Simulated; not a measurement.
# CH7MoN3O at 2 levels of theory: results, times and hardware

CH7MoN3O has 13 atoms, and is taken here with a charge of −1 and with spin multiplicity 2. A run at the PBE0/def2-SVPD level (193 basis functions) finished in 23 s, on 2 threads of an Arm Neoverse N1.

Neighbour distances include: Mo–O 1.69 Å, Mo–N 1.73 to 1.94 Å, C–N 1.42 Å, N–H 1.01 Å. Single point with forces, run with an electronic-structure code. Settings: STO-3G (59 functions); unrestricted; no search from other starts. B3LYP5 took 3.8 s on 8 threads of an AMD EPYC 7B13 (Zen 3). Result: energy −4215.52449 hartree.

Another geometry was used too. Neighbour distances include: Mo–O 1.69 Å, Mo–N 1.73 to 1.94 Å, C–N 1.42 Å, N–H 1.01 to 1.02 Å. Single point, run with an electronic-structure code. Settings: def2-SVPD (193 functions); unrestricted; no search from other starts; core potential. PBE0 took 23 s on 2 threads of an Arm Neoverse N1. Result: energy −349.56042 hartree.

The PBE0/def2-SVPD run was launched with `dft run input.yaml --threads 2 --pin off --max-ram 6090MiB --events-out events.jsonl --progress --plain --runs-dir runs`.

Times are wall-clock times, each measured once on a host shared with other jobs, which makes it rough. The times of the program are those of a development build of December 2026. Results belong to these settings; their convergence is not shown here.
